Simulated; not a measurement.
# The cost of calculations on Hf2H5

The system is a crystal of composition Hf2H5. A run at the r²SCAN level (14 atoms, 10×10×10 k mesh) needed 71 s, on 1 thread of an Intel Xeon at 2.7 GHz. Every run below took under five minutes.

Cell: 14 atoms, space group I4_1/amd, edges of 5.758 Å, angles of 130.6°, 130.6° and 72.4°, 7.67 Å³ per atom. Single points with forces and stress, computed with an electronic-structure code. Settings: a 10×10×10 k mesh; no spin polarisation. Hardware for each run: 1 thread of an Intel Xeon at 2.7 GHz.
- PBE (plane waves to 420 eV with PAW; also bands on a path, DOS, populations and fields on a grid): 2.6 min; no gap, pressure 0.0 GPa, largest force 0.000 eV/Å
- r²SCAN (plane waves to 500 eV with PAW): 71 s; no gap, pressure −2.4 GPa, largest force 0.008 eV/Å

No cost ratio is given, since the runs differ in settings.

The r²SCAN run was launched with `dft run input.yaml --threads 1 --pin off --max-ram 2560MiB --backend cpu --events-out ev --progress --plain --runs-dir out`.

Each time is the wall time of a single run on a shared host, where other jobs can slow it. The times of the program are those of a development build of December 2026. The results hold for the settings shown, and need not be converged.
